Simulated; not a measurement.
# The cost of calculations on C2H3BS

C2H3BS has 7 atoms, and is taken here as neutral and with spin multiplicity 1. A run at the CCSD(T)/def2-TZVPP level (177 basis functions) took 26 s, on 2 threads of an Arm Neoverse V2. Every run below took under a minute.

Neighbour distances include: C–S 1.73 Å, C–C 1.32 Å, B–C 1.35 Å, S–H 1.34 Å. Single points, computed with an electronic-structure code. Settings: def2-TZVPP (177 functions). Each one ran with 2 threads of an Arm Neoverse V2.

| Method | Energy (hartree) | Correlation energy (hartree) | HOMO–LUMO gap (eV) | Wall time | Notes |
| --- | --- | --- | --- | --- | --- |
| PBE-D4 | −500.70253 | – | – | 1.6 s |  |
| r²SCAN-D4 | −500.91948 | – | – | 3.0 s |  |
| B3LYP-D4 | −501.04675 | – | – | 2.0 s |  |
| PBE0-D4 | −500.73934 | – | 3.94 | 2.1 s |  |
| ωB97M-V | −500.93817 | – | – | 6.0 s |  |
| CCSD(T) | −500.28845 | −0.64454 | – | 26 s | 8 frozen orbitals |

With matching settings and hardware, r²SCAN-D4 took about 1.9 times as long as PBE-D4, ωB97M-V about 3.9 times and CCSD(T) about 17 times.

The CCSD(T) run was launched with `dft run in.yaml --threads 2 --pin off --events-out ev --progress --plain --max-ram 4352MiB`.

Times are wall-clock times, each measured once on a shared host, where other jobs can slow it. The program was a development build of December 2026, and later builds may differ in speed. Unless noted, its times include a search for a lower state from other starts. Results belong to these settings; their convergence is not shown here.
